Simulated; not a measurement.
Timings for CrGa31N32: PBEsol and HSE06

The system is a supercell of composition CrGa31N32 with a charge of +1 per cell. A run at the HSE06 level (64 atoms, 1×1×1 shifted k mesh) needed 22 s, on one NVIDIA GB200 GPU and 8 threads of an Arm Neoverse V2.

Cell: 64 atoms, edges of 8.996 Å, angles of 90°, 11.38 Å³ per atom. Single point with forces, populations and analysis of states, computed with an electronic-structure code. Settings: plane waves to 420 eV with PAW; a 1×1×1 shifted k mesh; no spin polarisation; symmetry off. HSE06 took 22 s on one NVIDIA GB200 GPU and 8 threads of an Arm Neoverse V2. Result: gap 2.59 eV, largest force 0.179 eV/Å.

Starting cell: 64 atoms, edges of 8.996 Å, angles of 90°, 11.38 Å³ per atom. Its atoms' positions may differ from those above. Relaxation of the atoms, run with an electronic-structure code. Further output: populations. Settings: plane waves to 420 eV with PAW; a 1×1×1 shifted k mesh; spin-polarised; symmetry off. PBEsol took 7.9 s on one NVIDIA GB300 GPU and 8 threads of an Arm Neoverse V2. Result: gap 1.45 eV, net moment 2.00 μB.

The HSE06 run was launched with:
    dft run in.yaml --threads 8 --pin off --max-ram 118750MiB --runs-dir r --events-out ev --progress --plain --backend cuda --devices 0, --max-vram 170GiB

Each time is the wall time of a single run on a host shared with other jobs, which makes it rough. Other jobs may have used the GPU too. The times of the program are those of a development build of December 2026. With spin, its times can include a search for a lower state. Gaps lie between the cell's highest filled and lowest empty level on the k mesh. The 1×1×1 mesh is coarse, and a denser one would cost more. The results hold for the settings shown, and need not be converged.
